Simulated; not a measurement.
# How long does CCSD(T) take for GeSiH4O2?

GeSiH4O2 (SMILES O[SiH]1[O][GeH2]1) has 8 atoms, and is taken here as neutral and with spin multiplicity 1. A run at the CCSD(T)/def2-TZVPP level (208 basis functions) needed 86 s, on 4 threads of an Arm Neoverse V1.

Neighbour distances include: Ge–Si 2.27 Å, Ge–O 1.91 Å, Si–O 1.62 to 1.63 Å, Ge–H 1.54 Å. Single points, computed with an electronic-structure code. Each run used 4 threads of an Arm Neoverse V1.

| Method | Basis | Energy (hartree) | Correlation energy (hartree) | HOMO–LUMO gap (eV) | Dipole (D) | Wall time | Notes |
| --- | --- | --- | --- | --- | --- | --- | --- |
| PBE-D4 | def2-TZVPP (208 functions) | −2518.87391 | – | 4.03 | 2.51 | 1.9 s | also forces |
| r²SCAN-D4 | def2-TZVPP (208 functions) | −2519.38901 | – | 4.48 | 2.58 | 4.0 s | also forces |
| B3LYP-D4 | def2-TZVPP (208 functions) | −2519.57012 | – | 5.52 | 2.73 | 3.7 s | also forces |
| PBE0-D4 | def2-TZVPP (208 functions) | −2518.95084 | – | 5.95 | – | 2.4 s |  |
| ωB97X-V | def2-TZVPP (208 functions) | −2519.20199 | – | 10.19 | – | 6.5 s |  |
| B2PLYP | def2-TZVPP (208 functions) | −2518.90904 | – | – | – | 4.2 s | 16 frozen orbitals |
| MP2 | def2-QZVPP (393 functions) | −2517.71543 | −1.16212 | – | – | 15 s | 16 frozen orbitals |
| CCSD(T) | def2-TZVPP (208 functions) | −2517.39396 | −0.89976 | – | – | 86 s | 16 frozen orbitals |

At the same numerical settings on the same kind of machine, r²SCAN-D4/def2-TZVPP took about 2.2 times as long as PBE-D4/def2-TZVPP, and B3LYP-D4/def2-TZVPP about 2.0 times. No ratio to PBE-D4/def2-TZVPP is drawn for the other higher levels, since the runs differ in settings.

The CCSD(T)/def2-TZVPP run was launched with `dft run in.yaml --threads 4 --pin off --events-out ev --progress --plain --max-ram 10444MiB`.

Each time is the wall time of a single run on a host shared with other jobs, which makes it rough. The times of the program are those of a development build of December 2026. Unless noted, its times include a search for a lower state from other starts. Results belong to these settings; their convergence is not shown here.
